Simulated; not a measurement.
# The cost of calculations on C3H7BO

C3H7BO has 12 atoms, and is taken here as neutral and with spin multiplicity 1. A run at the r²SCAN-D4/def2-SVP level (105 basis functions) took 4.2 s, on 2 threads of an Intel Xeon at 2.5 GHz (Skylake/Cascade Lake). Every run below took under ten seconds.

Neighbour distances: C–O 1.35 to 1.41 Å, C–C 1.34 Å, B–C 1.49 Å, C–H 1.09 to 1.10 Å. No bond of normal length joins C3H5BO, H and H, which come within 0.78 Å. Single points, computed with an electronic-structure code. Hardware for each run: 2 threads of an Intel Xeon at 2.5 GHz (Skylake/Cascade Lake).
- r²SCAN-D4 (def2-SVP, 105 functions; no search from other starts): 4.2 s; energy −218.10990 hartree
- HF (STO-3G, 32 functions): 0.89 s; energy −214.25179 hartree

No ratio is drawn from the two times, since the runs differ in settings.

The r²SCAN-D4/def2-SVP run was launched with `dft run input.yaml --threads 2 --pin off --max-ram 4350MiB --events-out events.jsonl --progress --plain --runs-dir runs`.

Times are wall-clock times, each measured once on a shared host, where other jobs can slow it. The times of the program are those of a development build of December 2026. Unless noted, its times include a search for a lower state from other starts. The results hold for the settings shown, and need not be converged.
